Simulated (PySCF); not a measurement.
What KT2 and B3LYP cost for C8H9FO2

C8H9FO2 (SMILES C#CC1C(OC)=COC1CF) has 20 atoms, and is taken here as neutral and with spin multiplicity 1. A run at the B3LYP/def2-SVP level (199 basis functions) took 16 s in PySCF, on 1 thread of an AMD EPYC 7B13 (Zen 3).

Neighbour distances: C–F 1.37 Å, C–O 1.35 to 1.42 Å, C–C 1.20 to 1.55 Å, C–H 1.05 to 1.10 Å. Single point, run with PySCF 2.14.0 (with in-house routines). Settings: def2-SVP (199 functions); density fitting; continuum solvent, dimethylsulfoxide. B3LYP took 16 s on 1 thread of an AMD EPYC 7B13 (Zen 3). Result: energy −560.01900 hartree, HOMO–LUMO gap 6.22 eV, dipole 2.92 D.

The geometry is the same as above. NMR calculation, computed with PySCF 2.14.0 (with in-house routines). Settings: pcSseg-1 (232 functions); density fitting; continuum solvent, dimethylsulfoxide. KT2 took 35 s on 1 thread of an AMD EPYC 7B13 (Zen 3). Result: mean C shielding 98.9 ppm, mean H shielding 27.29 ppm, HOMO–LUMO gap 4.45 eV.

Each time is the wall time of a single run on a shared host, where other jobs can slow it. The results hold for the settings shown, and need not be converged.
